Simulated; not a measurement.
# How long does PBE0 take for In2H2F4?

In2H2F4 has 8 atoms, and is taken here with a charge of −1 and with spin multiplicity 2. A run at the PBE0/def2-SVPD level (172 basis functions) finished in 6.6 s, on 2 threads of an Intel Xeon Platinum 8375C (Ice Lake).

Neighbour distances: In–In 3.35 Å, In–F 1.95 to 2.12 Å, In–H 1.69 Å. Single point, run with an electronic-structure code. Settings: def2-SVPD (172 functions); unrestricted; no search from other starts; core potential. PBE0 took 6.6 s on 2 threads of an Intel Xeon Platinum 8375C (Ice Lake). Result: energy −780.34279 hartree.

Another geometry was used too. Neighbour distances: In–In 3.47 Å, In–F 1.89 to 2.34 Å, In–H 1.25 to 1.63 Å. The geometry need not be a minimum. Single point with forces, computed with an electronic-structure code. Settings: def2-mTZVP (154 functions); unrestricted; core potential. B97M-V took 42 s on 4 threads of an Arm Neoverse V1. Result: energy −780.93722 hartree.

The PBE0/def2-SVPD run was launched with `dft run input.yaml --threads 2 --pin off --max-ram 5220MiB --events-out events.jsonl --progress --plain --runs-dir runs`.

Times are wall-clock times, each measured once on a shared host, where other jobs can slow it. The times of the program are those of a development build of December 2026. Unless noted, its times include a search for a lower state from other starts. Results belong to these settings; their convergence is not shown here.
